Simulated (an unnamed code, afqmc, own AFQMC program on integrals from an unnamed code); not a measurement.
How long does CCSD(T) take for Si2NH5?

Si2NH5 has 8 atoms, and is taken here as neutral and with spin multiplicity 1. A run at the CCSD(T)/def2-TZVPP level (185 basis functions) finished in 23 s in the unnamed code, on 2 threads of an Arm Neoverse V2.

Neighbour distances: Si–N 1.72 to 1.75 Å, Si–H 1.48 to 1.54 Å, N–H 1.01 Å. Single points, run with the unnamed code. Each one ran with 2 threads of an Arm Neoverse V2.

Method     Basis                       Energy (hartree)  Correlation energy (hartree)  HOMO–LUMO gap (eV)  Dipole (D)  Wall time  Notes
BLYP-D4    def2-TZVPP (185 functions)  −636.77077        –                             2.76                –           1.6 s
revPBE-D4  def2-TZVPP (185 functions)  −636.65841        –                             2.76                –           1.6 s
B97M-V     def2-TZVPP (185 functions)  −636.62477        –                             3.15                –           6.5 s
r²SCAN-D4  def2-TZVPP (185 functions)  −636.69223        –                             3.04                1.36        3.4 s      also forces
HSE06-D4   def2-TZVPP (185 functions)  −636.45481        –                             3.84                –           2.5 s
PBE0-D4    def2-TZVPP (185 functions)  −636.47150        –                             4.61                –           2.0 s
ωB97X-V    def2-TZVPP (185 functions)  −636.67001        –                             8.97                –           6.5 s
PBE-QIDH   def2-TZVPP (185 functions)  −636.28799        –                             –                   –           3.8 s      11 frozen orbitals
MP2        def2-QZVPP (347 functions)  −635.77168        −0.47621                      –                   –           13 s       11 frozen orbitals
RPA@PBE    def2-TZVPP (185 functions)  −636.03682        −0.80655                      –                   –           3.3 s      11 frozen orbitals
CCSD(T)    def2-TZVPP (185 functions)  −635.78125        −0.50676                      –                   –           23 s       11 frozen orbitals

At the same numerical settings on the same kind of machine, PBE-QIDH/def2-TZVPP took about 2.4 times as long as BLYP-D4/def2-TZVPP, RPA@PBE/def2-TZVPP about 2.0 times and CCSD(T)/def2-TZVPP about 14 times. No ratio to BLYP-D4/def2-TZVPP is drawn for r²SCAN-D4/def2-TZVPP or MP2/def2-QZVPP, since the runs differ in settings.

Another geometry was used too. Neighbour distances: Si–N 1.73 to 1.76 Å, Si–H 1.49 to 1.54 Å, N–H 1.02 Å. Single point, computed with afqmc (an in-house AFQMC program). Settings: def2-TZVP (135 functions); unrestricted; 18 correlated electrons; integrals made beforehand. AFQMC/HF (phaseless, with the HF trial state; statistical error 1.29 millihartree) result: energy −635.76795 hartree.

The geometry is the same as just above. Single points, run with the unnamed code.

Method   Basis                       Energy (hartree)  Correlation energy (hartree)  Wall time  Hardware                                           Notes
PBE      def2-TZVP (135 functions)   −636.40320        –                             4.0 s      1 thread, AMD EPYC 7R13 (Zen 3)                    unrestricted
HF       def2-TZVP (135 functions)   −635.27192        –                             4.9 s      1 × NVIDIA H100 + 1 thread, AMD EPYC 7R13 (Zen 3)  unrestricted
CCSD(T)  def2-TZVPP (185 functions)  −635.78102        −0.50745                      10 s       1 × NVIDIA H100 + 1 thread, AMD EPYC 7R13 (Zen 3)  11 frozen orbitals

No ratio to PBE/def2-TZVP is drawn for CCSD(T)/def2-TZVPP, since the runs differ in hardware and settings.

The CCSD(T)/def2-TZVPP (CPU) run was launched with:
    dft run in.yaml --threads 2 --pin off --events-out ev --progress --plain --max-ram 4352MiB

Each time is the wall time of a single run on a shared host, where other jobs can slow it. Other jobs may have used the GPU too. The unnamed code was a development build of December 2026, and later builds may differ in speed. Unless noted, its times include a search for a lower state from other starts. Results belong to these settings; their convergence is not shown here.
